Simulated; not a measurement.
# CHAlBP at 2 levels of theory: results, times and hardware

CHAlBP (SMILES [BH+][Al][C]#P) has 5 atoms, and is taken here with a charge of +1 and with spin multiplicity 2. A run at the r²SCAN-D4/def2-SVP level (69 basis functions) took 4.8 s, on 1 thread of an Intel Xeon 6975P-C (Granite Rapids). Every run below took under ten seconds.

Neighbour distances: C–P 1.59 Å, Al–C 1.89 Å, Al–B 1.99 Å, B–H 1.16 Å. Single points, computed with an electronic-structure code. Settings: unrestricted. Hardware for each run: 1 thread of an Intel Xeon 6975P-C (Granite Rapids).

| Method | Basis | Energy (hartree) | Wall time | Notes |
| --- | --- | --- | --- | --- |
| r²SCAN-D4 | def2-SVP (69 functions) | −646.58109 | 4.8 s | no search from other starts |
| HF | STO-3G (29 functions) | −637.98881 | 0.72 s |  |

No cost ratio is given, since the runs differ in settings. ⟨S²⟩ of the unrestricted determinant reaches 1.82, against 0.75 for a pure spin state.

The r²SCAN-D4/def2-SVP run was launched with `dft run input.yaml --threads 1 --pin off --max-ram 2610MiB --events-out events.jsonl --progress --plain --runs-dir runs`.

Times are wall-clock times, each measured once on a shared host, where other jobs can slow it. The times of the program are those of a development build of December 2026. Unless noted, its times include a search for a lower state from other starts. The results hold for the settings shown, and need not be converged.
